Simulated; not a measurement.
# How long does HSE06 take for C3H8MgO?

C3H8MgO (SMILES C[CH2][Mg][O]C) has 13 atoms, and is taken here as neutral and with spin multiplicity 3, which need not be its ground state. A run at the HSE06-D4/x2c-TZVPPall level (268 basis functions) took 2.9 min, on 4 threads of an Arm Neoverse V2.

Neighbour distances include: Mg–O 1.77 Å, Mg–C 2.09 Å, C–O 1.38 Å, C–C 1.53 Å. Single points, run with an electronic-structure code. Settings: unrestricted. Each run used 4 threads of an Arm Neoverse V2.

| Method | Basis | Energy (hartree) | Dipole (D) | Wall time | Notes |
| --- | --- | --- | --- | --- | --- |
| wPBEh | pcseg-2 (251 functions) | −394.07294 | 4.05 | 1.8 min | also forces |
| HSE06-D4 | x2c-TZVPPall (268 functions) | −394.43358 | – | 2.9 min |  |

No cost ratio is given, since the runs differ in settings.

The HSE06-D4/x2c-TZVPPall run was launched with `dft run in.yaml --threads 4 --pin off --events-out ev --progress --plain --max-ram 10444MiB`.

Times are wall-clock times, each measured once on a shared host, where other jobs can slow it. The times of the program are those of a development build of December 2026. Unless noted, its times include a search for a lower state from other starts. Results belong to these settings; their convergence is not shown here.
